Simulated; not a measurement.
# How long does r²SCAN take for In3Te5?

The system is a crystal of composition In3Te5. A run at the r²SCAN level (8 atoms, 6×6×6 k mesh) needed 1.8 min, on 1 thread of an Arm Neoverse V1. Every run below took under ten minutes.

Cell: 8 atoms, space group I4/m, edges of 7.197 Å, angles of 104.4°, 104.4° and 120.2°, 34.91 Å³ per atom. Single points with forces and stress, computed with an electronic-structure code. Settings: a 6×6×6 k mesh; no spin polarisation. Each one ran with 1 thread of an Arm Neoverse V1.

| Method | Basis | Gap (eV) | Pressure (GPa) | Largest force (eV/Å) | Wall time | Notes |
| --- | --- | --- | --- | --- | --- | --- |
| PBE | PAW, 420 eV | none | 0.0 | 0.004 | 5.3 min | also bands on a path, DOS, Bader charges, populations and fields on a grid |
| r²SCAN | PAW, 500 eV | none | −0.9 | 0.263 | 1.8 min |  |

No cost ratio is given, since the runs differ in settings.

The r²SCAN run was launched with `dft run input.yaml --threads 1 --pin off --max-ram 2560MiB --backend cpu --events-out ev --progress --plain --runs-dir out`.

Times are wall-clock times, each measured once on a shared host, where other jobs can slow it. The program was a development build of December 2026, and later builds may differ in speed. Results belong to these settings; their convergence is not shown here.
